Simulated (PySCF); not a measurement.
# What BLYP and ωB97X cost for EuH2O2

EuH2O2 has 5 atoms, and is taken here as neutral and with spin multiplicity 1. A run at the ωB97X level (69 basis functions) took 4.6 s in PySCF, on 2 threads of an Intel Xeon at 2.7 GHz, building on an earlier run. Every run below took under ten seconds.

Neighbour distances: Eu–O 2.17 Å, O–H 0.96 Å. Single points with forces, run with PySCF 2.14.0. Settings: Eu lcecp-0-SVP with ECP53, O def2-SVP, H def2-SVP (69 functions); density fitting; 7 f electrons in the core, outside the multiplicity; started from an earlier run. Each run used 2 threads of an Intel Xeon at 2.7 GHz.
- BLYP: 4.1 s; energy −180.94336 hartree, HOMO–LUMO gap 3.07 eV, dipole 2.99 D
- M06-L: 5.6 s; energy −180.98050 hartree, HOMO–LUMO gap 4.01 eV, dipole 3.36 D
- r²SCAN: 5.9 s; energy −180.92922 hartree, HOMO–LUMO gap 3.96 eV, dipole 3.23 D
- ωB97X: 4.6 s; energy −180.96075 hartree, HOMO–LUMO gap 9.29 eV, dipole 3.41 D

No ratio to BLYP is drawn for M06-L, r²SCAN or ωB97X, because of a start from an earlier run.

The ωB97X run was launched with `OMP_NUM_THREADS=2 python run.py`.

Each time is the wall time of a single run on a host shared with other jobs, which makes it rough. The results hold for the settings shown, and need not be converged.
